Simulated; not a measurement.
# The cost of calculations on RbSb2

The system is a crystal of composition RbSb2. A run at the HSE06 level (6 atoms, 4×4×2 k mesh) finished in 96 s, on 4 threads of an AMD EPYC 9R45 (Zen 5).

Cell: 6 atoms, space group C2/m, edges of 7.342, 7.342 and 8.714 Å, angles of 104.5°, 104.5° and 33.3°, 41.43 Å³ per atom. Single points with forces and stress, run with an electronic-structure code. Settings: no spin polarisation.
- PBE (plane waves to 420 eV with PAW; 4×4×2 mesh; also fields on a grid): 7.0 s on 4 threads of an Arm Neoverse N1; gap 0.30 eV, pressure 0.8 GPa, largest force 0.209 eV/Å
- r²SCAN (plane waves to 500 eV with PAW; 6×6×4 mesh; also bands on a path): 8.0 s on 4 threads of an AMD EPYC 9R45 (Zen 5); gap 0.60 eV, pressure 0.0 GPa, largest force 0.001 eV/Å
- HSE06 (plane waves to 420 eV with PAW; 4×4×2 mesh; also bands on a path and fields on a grid): 96 s on 4 threads of an AMD EPYC 9R45 (Zen 5); gap 0.85 eV, pressure −0.1 GPa, largest force 0.184 eV/Å
- PBE0 (plane waves to 420 eV with PAW; 4×4×2 mesh; also bands on a path and fields on a grid): 91 s on 4 threads of an AMD EPYC 9R45 (Zen 5); gap 1.47 eV, pressure −0.2 GPa, largest force 0.199 eV/Å

No ratio to PBE is drawn for r²SCAN, HSE06 or PBE0, since the runs differ in hardware and settings. From PBE to HSE06 the gap goes from 0.30 to 0.85 eV.

Starting cell: 6 atoms, space group C2/m, edges of 7.398, 7.398 and 8.739 Å, angles of 103.4°, 103.4° and 33.4°, 42.53 Å³ per atom. Relaxations of cell and atoms, run with an electronic-structure code. Settings: a 6×6×4 k mesh; no spin polarisation. Hardware for each run: 4 threads of an AMD EPYC 9R45 (Zen 5).
- LDA (plane waves to 420 eV with PAW): 20 s; relaxed volume 37.53 Å³/atom, gap 0.25 eV
- r²SCAN (plane waves to 500 eV with PAW): 41 s; relaxed volume 41.43 Å³/atom, gap 0.60 eV

No ratio is drawn from the two times, since the runs differ in settings.

The HSE06 run was launched with `dft run input.yaml --threads 4 --pin off --max-ram 5529MiB --backend cpu --events-out ev --progress --plain --runs-dir out`.

Each time is the wall time of a single run on a shared host, where other jobs can slow it. The program was a development build of December 2026, and later builds may differ in speed. Gaps are read on the k mesh, which can miss the band edges. The results hold for the settings shown, and need not be converged.
